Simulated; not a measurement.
# C2H5AlO: results and run times by method

C2H5AlO has 9 atoms, and is taken here as neutral and with spin multiplicity 1. A run at the CCSD(T)/def2-TZVPP level (205 basis functions) took 62 s, on 2 threads of an Arm Neoverse V2. Every run below took under five minutes.

Neighbour distances include: Al–O 2.04 Å, Al–C 1.94 Å, C–O 1.47 Å, Al–H 1.58 Å. Single points, computed with an electronic-structure code. Settings: def2-TZVPP (205 functions). Each one ran with 2 threads of an Arm Neoverse V2.
- PBE-D4: 2.3 s; energy −396.55807 hartree
- r²SCAN-D4: 4.8 s; energy −396.76457 hartree
- B3LYP-D4: 2.5 s; energy −396.91205 hartree
- PBE0-D4: 2.9 s; energy −396.58679 hartree, HOMO–LUMO gap 5.68 eV
- ωB97M-V: 8.5 s; energy −396.79431 hartree
- CCSD(T) (8 frozen orbitals): 62 s; energy −396.13401 hartree, correlation energy −0.71669 hartree

At the same numerical settings on the same kind of machine, r²SCAN-D4 took about 2.1 times as long as PBE-D4, ωB97M-V about 3.8 times and CCSD(T) about 27 times.

The CCSD(T) run was launched with `dft run in.yaml --threads 2 --pin off --events-out ev --progress --plain --max-ram 4352MiB`.

Times are wall-clock times, each measured once on a host shared with other jobs, which makes it rough. The times of the program are those of a development build of December 2026. Unless noted, its times include a search for a lower state from other starts. The results hold for the settings shown, and need not be converged.
